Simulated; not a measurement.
# The cost of calculations on VS4

VS4 has 5 atoms, and is taken here with a charge of −3 and with spin multiplicity 1. A run at the RPA@PBE/def2-TZVPD level (232 basis functions) took 17 s, on 4 threads of an Intel Xeon at 2.5 GHz, building on an earlier run. Every run below took under a minute.

Neighbour distances: V–S 2.20 Å. Single points, computed with an electronic-structure code. Settings: no search from other starts. Hardware for each run: 4 threads of an Intel Xeon at 2.5 GHz.

| Method | Basis | Energy (hartree) | Correlation energy (hartree) | HOMO–LUMO gap (eV) | Wall time | Notes |
| --- | --- | --- | --- | --- | --- | --- |
| BLYP-D4 | def2-TZVPD (232 functions) | −2536.90718 | – | 0.80 | 10 s | started from an earlier run |
| PBE-D4 | def2-TZVPD (232 functions) | −2535.95952 | – | 0.86 | 9.0 s | started from an earlier run; also forces |
| B97M-V | def2-TZVPD (232 functions) | −2536.18440 | – | 0.98 | 30 s | started from an earlier run |
| r²SCAN-D4 | def2-TZVPD (232 functions) | −2536.70289 | – | 1.35 | 14 s | started from an earlier run |
| HF | STO-3G (54 functions) | −2505.02254 | – | 11.67 | 2.1 s |  |
| B3LYP-D4 | def2-TZVPD (232 functions) | −2536.90751 | – | 1.77 | 19 s | started from an earlier run |
| HSE06-D4 | def2-TZVPD (232 functions) | −2535.99443 | – | 1.43 | 16 s | started from an earlier run |
| ωB97M-V | def2-TZVPD (232 functions) | −2536.62205 | – | 4.43 | 38 s | started from an earlier run |
| PBE-QIDH | def2-TZVPD (232 functions) | −2535.57292 | – | – | 27 s | 25 frozen orbitals; started from an earlier run |
| MP2 | def2-TZVPD (232 functions) | −2534.18668 | −1.38696 | – | 29 s | 25 frozen orbitals; started from an earlier run |
| RPA@PBE | def2-TZVPD (232 functions) | −2534.64869 | −1.97234 | – | 17 s | 25 frozen orbitals; started from an earlier run |

No ratio to PBE-D4/def2-TZVPD is drawn for the higher levels, since the runs differ in settings. The highest filled level lies above zero in at least one run, where the extra charge is then held only by the finite basis.

The RPA@PBE/def2-TZVPD run was launched with `dft run in.yaml --threads 4 --pin off --events-out ev --progress --plain --max-ram 3916MiB`.

Times are wall-clock times, each measured once on a shared host, where other jobs can slow it. The program was a development build of December 2026, and later builds may differ in speed. Results belong to these settings; their convergence is not shown here.
